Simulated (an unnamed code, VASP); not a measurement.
NbBSe4: results and run times by method

The system is a crystal of composition NbBSe4. A relaxation of cell and atoms at the r²SCAN+rVV10 level (6 atoms, 6×6×6 k mesh) took 2.0 h in VASP, with 1 MPI rank on an Intel Xeon.

Starting cell: 6 atoms, space group I-4, edges of 6.241 Å, angles of 128.1°, 128.1° and 76.4°, 24.35 Å³ per atom. Relaxation of cell and atoms, computed with VASP 6.6.1. Settings: plane waves to 550 eV with PAW (B, Nb_sv, Se); a 6×6×6 k mesh; no spin polarisation. r²SCAN+rVV10 took 2.0 h with 1 MPI rank on an Intel Xeon. Result: relaxed volume 24.98 Å³/atom, gap 0.74 eV.

The time of r²SCAN+rVV10 includes a first relaxation with PBE, which took 35 min.

Starting cell: 6 atoms, space group P1, edges of 6.141, 6.382 and 6.242 Å, angles of 129.3°, 127.6° and 76°, 24.32 Å³ per atom. Relaxation of cell and atoms, run with the unnamed code. Settings: plane waves to 420 eV with PAW; a 4×4×4 k mesh; no spin polarisation; PBEsol. Result: relaxed volume 23.61 Å³/atom, gap 0.80 eV.

Each step of the r²SCAN+rVV10 run was launched with:
    mpirun -np 1 vasp_std > vasp.out

Times are wall-clock times, each measured once on a shared host, where other jobs can slow it. Gaps are read on the k mesh, which can miss the band edges. The results hold for the settings shown, and need not be converged.
